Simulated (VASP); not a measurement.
# KW2InO6: results and run times by method

The system is a crystal of composition KW2InO6. A relaxation of cell and atoms at the r²SCAN level (10 atoms, 5×5×5 k mesh) took 20 min in VASP, with 1 MPI rank on an Intel Xeon (Emerald Rapids).

Starting cell: 10 atoms, space group Fm-3m, edges of 5.714 Å, angles of 60°, 13.19 Å³ per atom. Relaxations of cell and atoms, computed with VASP 6.6.1. Settings: a 5×5×5 k mesh; no spin polarisation.
- PBE (plane waves to 600 eV with PAW (In_d, K_sv, O, W_sv)): 4.0 min with 1 MPI rank on an Intel Xeon Platinum 8124M (Skylake/Cascade Lake); relaxed volume 12.68 Å³/atom, no gap
- r²SCAN (plane waves to 660 eV with PAW (In_d, K_sv, O, W_sv)): 20 min with 1 MPI rank on an Intel Xeon (Emerald Rapids); relaxed volume 12.40 Å³/atom, no gap

No cost ratio is given, since the runs differ in hardware and settings. The time of r²SCAN includes a first relaxation with PBE, which took 3.2 min.

Each step of the r²SCAN run was launched with `mpirun -np 1 vasp_std > vasp.out`.

Each time is the wall time of a single run on a shared host, where other jobs can slow it. The results hold for the settings shown, and need not be converged.
